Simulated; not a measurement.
# The cost of calculations on As3

As3 has 3 atoms, and is taken here with a charge of −1 and with spin multiplicity 1. A run at the CCSD(T)/def2-TZVPPD level (162 basis functions) finished in 33 s, on 4 threads of an Arm Neoverse V2, building on an earlier run.

Neighbour distances: As–As 2.30 to 2.71 Å. Single points, run with an electronic-structure code. Settings: no search from other starts. Each one ran with 4 threads of an Arm Neoverse V2.

| Method | Basis | Energy (hartree) | Correlation energy (hartree) | HOMO–LUMO gap (eV) | Wall time | Notes |
| --- | --- | --- | --- | --- | --- | --- |
| PBE-D4 | def2-TZVPD (162 functions) | −6706.71414 | – | 0.42 | 1.2 s | started from an earlier run |
| revPBE-D4 | def2-TZVPD (162 functions) | −6707.18707 | – | 0.43 | 1.2 s | started from an earlier run |
| r²SCAN-D4 | def2-TZVPD (162 functions) | −6707.67893 | – | 0.52 | 3.0 s | started from an earlier run |
| HF | STO-3G (54 functions) | −6627.69159 | – | 6.33 | 0.20 s |  |
| r²SCAN0-D4 | def2-TZVPD (162 functions) | −6707.63004 | – | 1.78 | 3.9 s | started from an earlier run |
| r²SCANh-D4 | def2-TZVPD (162 functions) | −6707.65870 | – | 1.02 | 3.7 s | started from an earlier run |
| ωB97M-V | def2-TZVPD (162 functions) | −6707.31883 | – | 5.14 | 7.5 s | started from an earlier run |
| PBE-QIDH | def2-TZVPD (162 functions) | −6705.91592 | – | – | 3.6 s | 27 frozen orbitals; started from an earlier run |
| MP2 | def2-TZVPD (162 functions) | −6703.43418 | −0.80531 | – | 3.2 s | 27 frozen orbitals; started from an earlier run |
| RPA@PBE | def2-TZVPD (162 functions) | −6703.73284 | −1.16558 | – | 6.0 s | 27 frozen orbitals; started from an earlier run |
| CCSD(T) | def2-TZVPPD (162 functions) | −6703.46153 | −0.83265 | – | 33 s | 27 frozen orbitals; started from an earlier run |

No ratio to PBE-D4/def2-TZVPD is drawn for the higher levels, because of different settings or a start from an earlier run. The highest filled level lies above zero in at least one run, where the extra charge is then held only by the finite basis.

The CCSD(T)/def2-TZVPPD run was launched with `dft run in.yaml --threads 4 --pin off --events-out ev --progress --plain --max-ram 3916MiB`.

Times are wall-clock times, each measured once on a host shared with other jobs, which makes it rough. The times of the program are those of a development build of December 2026. The results hold for the settings shown, and need not be converged.
